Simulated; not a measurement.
# What r²SCAN and CCSD(T) cost for C2H10B2NP

C2H10B2NP (SMILES CB(C)NBP) has 16 atoms, and is taken here as neutral and with spin multiplicity 1. A run at the CCSD(T)/def2-SVP level (138 basis functions) needed 18 s, on 4 threads of an Arm Neoverse V1. Every run below took under a minute.

Neighbour distances include: B–P 1.92 Å, B–N 1.42 to 1.45 Å, B–C 1.57 to 1.58 Å, P–H 1.42 to 1.43 Å. Single points, run with an electronic-structure code. Each one ran with 4 threads of an Arm Neoverse V1.

| Method | Basis | Energy (hartree) | Correlation energy (hartree) | Wall time | Notes |
| --- | --- | --- | --- | --- | --- |
| MP2 | def2-TZVPP (337 functions) | −527.20945 | −0.91935 | 6.9 s | 10 frozen orbitals |
| CCSD(T) | def2-SVP (138 functions) | −526.82089 | −0.84968 | 18 s | 10 frozen orbitals |

No cost ratio is given, since the runs differ in settings.

Another geometry was used too. Neighbour distances include: B–P 1.90 Å, B–N 1.41 to 1.43 Å, B–C 1.58 to 1.59 Å, P–H 1.38 Å. Single point, computed with an electronic-structure code. Settings: def2-SVP (138 functions); no search from other starts. r²SCAN-D4 took 1.8 s on 4 threads of an Arm Neoverse V1. Result: energy −527.73412 hartree.

The CCSD(T)/def2-SVP run was launched with `dft run input.yaml --threads 4 --pin off --max-ram 7830MiB --events-out events.jsonl --progress --plain --runs-dir runs`.

Each time is the wall time of a single run on a host shared with other jobs, which makes it rough. The times of the program are those of a development build of December 2026. Unless noted, its times include a search for a lower state from other starts. Results belong to these settings; their convergence is not shown here.
